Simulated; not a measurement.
# C2H5FSn at 8 levels of theory: results, times and hardware

C2H5FSn (SMILES C=[C](F)[SnH3]) has 9 atoms, and is taken here as neutral and with spin multiplicity 1. A run at the CCSD(T)/def2-TZVPP level (213 basis functions) took 1.8 min, on 4 threads of an Arm Neoverse V1. Every run below took under five minutes.

Neighbour distances include: Sn–C 2.15 Å, C–F 1.35 Å, C–C 1.32 Å, Sn–H 1.70 Å. Single points, computed with an electronic-structure code. Settings: core potential. Hardware for each run: 4 threads of an Arm Neoverse V1.

| Method | Basis | Energy (hartree) | Correlation energy (hartree) | HOMO–LUMO gap (eV) | Dipole (D) | Wall time | Notes |
| --- | --- | --- | --- | --- | --- | --- | --- |
| PBE-D4 | def2-TZVPP (213 functions) | −393.16991 | – | 5.21 | 1.11 | 1.8 s | also forces |
| r²SCAN-D4 | def2-TZVPP (213 functions) | −393.36328 | – | 5.63 | 1.19 | 3.9 s | also forces |
| B3LYP-D4 | def2-TZVPP (213 functions) | −393.46307 | – | 6.90 | 1.27 | 3.4 s | also forces |
| PBE0-D4 | def2-TZVPP (213 functions) | −393.18765 | – | 7.37 | – | 2.1 s |  |
| ωB97X-V | def2-TZVPP (213 functions) | −393.29811 | – | 11.86 | – | 6.0 s |  |
| B2PLYP | def2-TZVPP (213 functions) | −393.03394 | – | – | – | 4.1 s | 7 frozen orbitals |
| MP2 | def2-QZVPP (403 functions) | −392.61611 | −1.16168 | – | – | 14 s | 7 frozen orbitals |
| CCSD(T) | def2-TZVPP (213 functions) | −392.40761 | −0.96278 | – | – | 1.8 min | 7 frozen orbitals |

At the same numerical settings on the same kind of machine, r²SCAN-D4/def2-TZVPP took about 2.1 times as long as PBE-D4/def2-TZVPP, and B3LYP-D4/def2-TZVPP about 1.9 times. No ratio to PBE-D4/def2-TZVPP is drawn for the other higher levels, since the runs differ in settings.

The CCSD(T)/def2-TZVPP run was launched with `dft run in.yaml --threads 4 --pin off --events-out ev --progress --plain --max-ram 10444MiB`.

Times are wall-clock times, each measured once on a shared host, where other jobs can slow it. The program was a development build of December 2026, and later builds may differ in speed. Unless noted, its times include a search for a lower state from other starts. The results hold for the settings shown, and need not be converged.
